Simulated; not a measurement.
# How long does r²SCAN take for Zr2O?

The system is a crystal of composition Zr2O. A relaxation of cell and atoms at the r²SCAN level (6 atoms, 4×4×6 k mesh) finished in 45 s, on 1 thread of an Arm Neoverse V2.

Starting cell: 6 atoms, space group P4_2/mnm, edges of 5.361, 5.361 and 3.453 Å, angles of 90°, 16.54 Å³ per atom. Relaxations of cell and atoms, run with an electronic-structure code. Settings: a 4×4×6 k mesh; no spin polarisation.
- PBE (plane waves to 420 eV with PAW): 26 s on 1 thread of an Intel Xeon Platinum 8488C (Sapphire Rapids); relaxed volume 16.16 Å³/atom, no gap
- r²SCAN (plane waves to 500 eV with PAW): 45 s on 1 thread of an Arm Neoverse V2; relaxed volume 16.05 Å³/atom, no gap

No cost ratio is given, since the runs differ in hardware and settings.

The r²SCAN run was launched with `dft run input.yaml --threads 1 --pin off --max-ram 3072MiB --backend cpu --events-out ev --progress --plain --runs-dir out`.

Times are wall-clock times, each measured once on a host shared with other jobs, which makes it rough. The program was a development build of December 2026, and later builds may differ in speed. Results belong to these settings; their convergence is not shown here.
